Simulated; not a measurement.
The cost of calculations on Cd2TeS

The system is a crystal of composition Cd2TeS. A relaxation of cell and atoms at the PBE0 level (4 atoms, 4×4×2 k mesh) needed 55 s, on one NVIDIA H100 GPU and 2 threads of an AMD EPYC 7R13 (Zen 3).

Starting cell: 4 atoms, space group P3m1, edges of 4.442, 4.442 and 7.270 Å, angles of 90°, 90° and 120°, 31.06 Å³ per atom. Relaxations of cell and atoms, run with an electronic-structure code. Settings: no spin polarisation.

Method  Basis        k mesh  Relaxed volume (Å³/atom)  Gap (eV)  Wall time  Hardware                                            Notes
PBE     PAW, 420 eV  7×7×4   30.92                     –         33 s       2 threads, Arm Neoverse V1                          also fields on a grid
RPBE    PAW, 420 eV  7×7×4   32.30                     0.16      44 s       2 threads, Arm Neoverse V1                          also fields on a grid
r²SCAN  PAW, 500 eV  7×7×4   30.10                     0.48      71 s       2 threads, Arm Neoverse V1
PBE0    PAW, 420 eV  4×4×2   30.17                     1.57      55 s       1 × NVIDIA H100 + 2 threads, AMD EPYC 7R13 (Zen 3)

No ratio to PBE is drawn for r²SCAN or PBE0, since the runs differ in hardware or settings.

The r²SCAN run was launched with:
    dft run input.yaml --threads 2 --pin off --max-ram 5632MiB --backend cpu --events-out ev --progress --plain --runs-dir out

Times are wall-clock times, each measured once on a host shared with other jobs, which makes it rough. Other jobs may have used the GPU too. The program was a development build of December 2026, and later builds may differ in speed. Gaps are read on the k mesh, which can miss the band edges. Results belong to these settings; their convergence is not shown here.
